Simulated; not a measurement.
# How long does r²SCAN take for Al2H2S2F4?

Al2H2S2F4 has 10 atoms, and is taken here as neutral and with spin multiplicity 1. A run at the r²SCAN-D4/def2-SVP level (138 basis functions) took 4.8 s, on 2 threads of an Arm Neoverse V2.

Neighbour distances: Al–S 2.20 to 2.56 Å, Al–Al 2.73 Å, Al–F 1.64 to 1.71 Å, S–H 1.34 Å. Single points, run with an electronic-structure code. Each run used 2 threads of an Arm Neoverse V2.

| Method | Basis | Energy (hartree) | HOMO–LUMO gap (eV) | Wall time | Notes |
| --- | --- | --- | --- | --- | --- |
| r²SCAN-D4 | def2-SVP (138 functions) | −1681.27396 | 5.75 | 4.8 s | no search from other starts |
| HF | STO-3G (58 functions) | −1657.96881 | – | 0.47 s |  |

No ratio is drawn from the two times, since the runs differ in settings.

The r²SCAN-D4/def2-SVP run was launched with `dft run input.yaml --threads 2 --pin off --max-ram 6090MiB --events-out events.jsonl --progress --plain --runs-dir runs`.

Times are wall-clock times, each measured once on a host shared with other jobs, which makes it rough. The program was a development build of December 2026, and later builds may differ in speed. Unless noted, its times include a search for a lower state from other starts. Results belong to these settings; their convergence is not shown here.
